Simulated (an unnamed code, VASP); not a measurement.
# Ba2Fe2S2OF2: PBEsol and r²SCAN

The system is a crystal of composition Ba2Fe2S2OF2. A run at the r²SCAN+U level (9 atoms, 7×7×7 k mesh) needed 33 s in the unnamed code, on 4 threads of an Intel Xeon Platinum 8259CL (Cascade Lake).

Cell: 9 atoms, space group I4/mmm, edges of 9.980 Å, angles of 156.2°, 156.2° and 34°, 18.03 Å³ per atom. Single point with forces, stress, populations and field gradients, run with VASP 6.6.1. Settings: plane waves to 520 eV with PAW (Ba_sv, F, Fe, O, S); a 7×7×7 k mesh; spin-polarised; PBEsol+U (U = 4 eV on Fe); 4 MPI ranks on an Intel Xeon Platinum 8488C (Sapphire Rapids). Result: gap 2.48 eV, pressure −1.0 GPa, largest force 0.165 eV/Å.

Cell: 9 atoms, space group I4/mmm, edges of 9.980 Å, angles of 156.2°, 156.2° and 34°, 18.03 Å³ per atom. Single point with forces and stress, computed with the unnamed code. Settings: plane waves to 500 eV with PAW (an earlier set); a 7×7×7 k mesh; no spin polarisation. r²SCAN+U (U = 3.1 eV on Fe) took 33 s on 4 threads of an Intel Xeon Platinum 8259CL (Cascade Lake). Result: gap 1.73 eV, pressure −4.7 GPa, largest force 1.136 eV/Å.

The forces show that the atoms are well away from equilibrium.

The r²SCAN+U run was launched with `dft run input.yaml --threads 4 --pin off --max-ram 10240MiB --backend cpu --events-out ev --progress --plain --runs-dir out`.

Each time is the wall time of a single run on a host shared with other jobs, which makes it rough. The unnamed code was a development build of December 2026, and later builds may differ in speed. Gaps are read on the k mesh, which can miss the band edges. The results hold for the settings shown, and need not be converged.
